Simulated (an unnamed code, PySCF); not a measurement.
# What PBE0 cost for InNH3Br

InNH3Br (SMILES [NH2][InH][Br]) has 6 atoms, and is taken here as neutral and with spin multiplicity 1. A run at the PBE0/def2-SVPD level (117 basis functions) needed 69 s in PySCF, on 1 thread of an Intel Xeon at 2.7 GHz.

Neighbour distances: In–Br 2.48 Å, In–N 2.00 Å, In–H 1.70 Å, N–H 1.01 Å. Single points with forces, computed with PySCF 2.14.0. Settings: core potential. Hardware for each run: 1 thread of an Intel Xeon at 2.7 GHz.
- HF (def2-TZVP, 147 functions): 84 s; energy −2817.90802 hartree, HOMO–LUMO gap 11.72 eV, dipole 3.15 D
- B3LYP (def2-SVP, 87 functions): 38 s; energy −2820.62783 hartree, HOMO–LUMO gap 5.64 eV, dipole 2.96 D
- PBE0 (def2-SVPD, 117 functions): 69 s; energy −2820.18539 hartree, HOMO–LUMO gap 6.19 eV, dipole 2.95 D
- ωB97X (def2-TZVP, 147 functions): 4.8 min; energy −2820.98033 hartree, HOMO–LUMO gap 10.34 eV, dipole 3.05 D

With matching settings and hardware, ωB97X/def2-TZVP took about 3.4 times as long as HF/def2-TZVP. No ratio to HF/def2-TZVP is drawn for B3LYP/def2-SVP or PBE0/def2-SVPD, since the runs differ in settings.

Neighbour distances at the start: In–Br 1.77 Å, In–N 1.87 Å, In–H 0.68 Å, N–H 1.03 to 1.04 Å. Geometry optimisation, computed with the unnamed code. Settings: def2-SVP (87 functions); core potential. PBE-D4 result: energy −2820.08093 hartree, dipole 3.04 D.

The PBE0/def2-SVPD run was launched with `OMP_NUM_THREADS=1 python job.py`.

Times are wall-clock times, each measured once on a host shared with other jobs, which makes it rough. Results belong to these settings; their convergence is not shown here.
